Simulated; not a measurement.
# Timings for Sb2Te: PBE, PBE0 and more

Sb2Te has 3 atoms, and is taken here with a charge of +1 and with spin multiplicity 2. A run at the PBE0-D4/def2-TZVP level (150 basis functions) took 6.5 s, on 4 threads of an Arm Neoverse V1, building on an earlier run.

Neighbour distances: Sb–Te 2.84 Å, Sb–Sb 2.62 Å. Single points, run with an electronic-structure code. Settings: def2-TZVP (150 functions); unrestricted; no search from other starts; core potential; started from an earlier run. Hardware for each run: 4 threads of an Arm Neoverse V1.

| Method | Energy (hartree) | Wall time |
| --- | --- | --- |
| PBE-D4 | −748.35166 | 3.0 s |
| r²SCAN-D4 | −748.64114 | 7.5 s |
| PBE0-D4 | −748.37623 | 6.5 s |

No ratio to PBE-D4 is drawn for r²SCAN-D4 or PBE0-D4, because of a start from an earlier run.

The PBE0-D4 run was launched with `dft run in.yaml --threads 4 --pin off --events-out ev --progress --plain --max-ram 3916MiB`.

Each time is the wall time of a single run on a shared host, where other jobs can slow it. The times of the program are those of a development build of December 2026. Results belong to these settings; their convergence is not shown here.
